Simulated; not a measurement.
# The cost of calculations on Ag3SBr

The system is a crystal of composition Ag3SBr. A run at the HSE06 level (5 atoms, 4×4×4 k mesh) finished in 57 s, on 4 threads of an AMD EPYC 9R45 (Zen 5).

Cell: 5 atoms, space group Pm, edges of 4.870, 4.633 and 5.006 Å, angles of 90°, 91° and 90°, 22.59 Å³ per atom. Single points with forces and stress, computed with an electronic-structure code. Settings: no spin polarisation.

| Method | Basis | k mesh | Gap (eV) | Pressure (GPa) | Largest force (eV/Å) | Wall time | Hardware | Notes |
| --- | --- | --- | --- | --- | --- | --- | --- | --- |
| PBE | PAW, 420 eV | 6×6×6 | 0.22 | 1.3 | 0.038 | 4.5 s | 4 threads, AMD EPYC 9R45 (Zen 5) | also bands on a path |
| r²SCAN | PAW, 500 eV | 4×4×4 | 0.65 | 0.0 | 0.006 | 15 s | 4 threads, Arm Neoverse N1 |  |
| HSE06 | PAW, 420 eV | 4×4×4 | 1.26 | 1.1 | 0.049 | 57 s | 4 threads, AMD EPYC 9R45 (Zen 5) | also bands on a path and fields on a grid |
| LC-ωPBE | PAW, 420 eV | 4×4×4 | 6.10 | −0.5 | 0.135 | 38 s | 4 threads, AMD EPYC 9R45 (Zen 5) |  |
| PBE0 | PAW, 420 eV | 4×4×4 | 1.92 | 1.0 | 0.048 | 66 s | 4 threads, AMD EPYC 9R45 (Zen 5) | also bands on a path |

No ratio to PBE is drawn for the higher levels, since the runs differ in hardware or settings.

Starting cell: 5 atoms, space group Pm, edges of 4.910, 4.665 and 5.060 Å, angles of 90°, 91.5° and 90°, 23.17 Å³ per atom. Relaxations of cell and atoms, computed with an electronic-structure code. Settings: a 6×6×6 k mesh; no spin polarisation. Hardware for each run: 4 threads of an AMD EPYC 9R45 (Zen 5).

| Method | Basis | Relaxed volume (Å³/atom) | Gap (eV) | Wall time |
| --- | --- | --- | --- | --- |
| PBEsol | PAW, 420 eV | 21.35 | none | 18 s |
| r²SCAN | PAW, 500 eV | 22.59 | 0.64 | 32 s |

No cost ratio is given, since the runs differ in settings.

The HSE06 run was launched with `dft run input.yaml --threads 4 --pin off --max-ram 5529MiB --backend cpu --events-out ev --progress --plain --runs-dir out`.

Each time is the wall time of a single run on a host shared with other jobs, which makes it rough. The program was a development build of December 2026, and later builds may differ in speed. Gaps are read on the k mesh, which can miss the band edges. The results hold for the settings shown, and need not be converged.
